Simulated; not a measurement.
# How long does CCSD(T) take for CHBBrF?

CHBBrF has 5 atoms, and is taken here as neutral and with spin multiplicity 1. A run at the CCSD(T)/def2-TZVPP level (155 basis functions) took 56 s, on 2 threads of an Arm Neoverse V1. Every run below took under a minute.

Neighbour distances: B–Br 1.87 Å, C–F 1.29 Å, B–C 1.29 Å, Br–H 1.47 Å. Single points, run with an electronic-structure code. Settings: def2-TZVPP (155 functions). Hardware for each run: 2 threads of an Arm Neoverse V1.
- PBE-D4: 1.8 s; energy −2736.86658 hartree
- r²SCAN-D4: 3.9 s; energy −2737.32633 hartree
- B3LYP-D4: 2.4 s; energy −2737.45986 hartree
- PBE0-D4: 2.5 s; energy −2736.94835 hartree, HOMO–LUMO gap 3.55 eV
- ωB97M-V: 8.5 s; energy −2737.22456 hartree
- CCSD(T) (12 frozen orbitals): 56 s; energy −2735.66594 hartree, correlation energy −0.84156 hartree

At the same numerical settings on the same kind of machine, r²SCAN-D4 took about 2.2 times as long as PBE-D4, ωB97M-V about 4.9 times and CCSD(T) about 32 times.

The CCSD(T) run was launched with `dft run in.yaml --threads 2 --pin off --events-out ev --progress --plain --max-ram 4352MiB`.

Times are wall-clock times, each measured once on a shared host, where other jobs can slow it. The times of the program are those of a development build of December 2026. Unless noted, its times include a search for a lower state from other starts. The results hold for the settings shown, and need not be converged.
